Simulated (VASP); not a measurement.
# ZrAl3B3N: results and run times by method

The system is a crystal of composition ZrAl3B3N. A run at the r²SCAN level (8 atoms, 12×12×4 k mesh) finished in 11 min in VASP, with 1 MPI rank on an Intel Xeon.

Cell: 8 atoms, space group P3m1, edges of 3.018, 3.018 and 11.414 Å, angles of 90°, 90° and 120°, 11.25 Å³ per atom. Single points with forces and stress, computed with VASP 6.6.1. Settings: no spin polarisation.

| Method | Basis | k mesh | Gap (eV) | Pressure (GPa) | Largest force (eV/Å) | Wall time | Hardware |
| --- | --- | --- | --- | --- | --- | --- | --- |
| PBE | PAW (Al, B, N, Zr_sv), 520 eV | 12×12×2 | none | 0.0 | 0.089 | 64 s | 1 MPI rank, Intel Xeon 6975P-C (Granite Rapids) |
| r²SCAN | PAW (Al, B, N, Zr_sv), 660 eV | 12×12×4 | none | −2.6 | 0.188 | 11 min | 1 MPI rank, Intel Xeon |

No ratio is drawn from the two times, since the runs differ in hardware and settings. The time of r²SCAN includes a first step with PBE, which took 3.2 min.

Each step of the r²SCAN run was launched with `mpirun -np 1 vasp_std > vasp.out`.

Times are wall-clock times, each measured once on a shared host, where other jobs can slow it. Results belong to these settings; their convergence is not shown here.
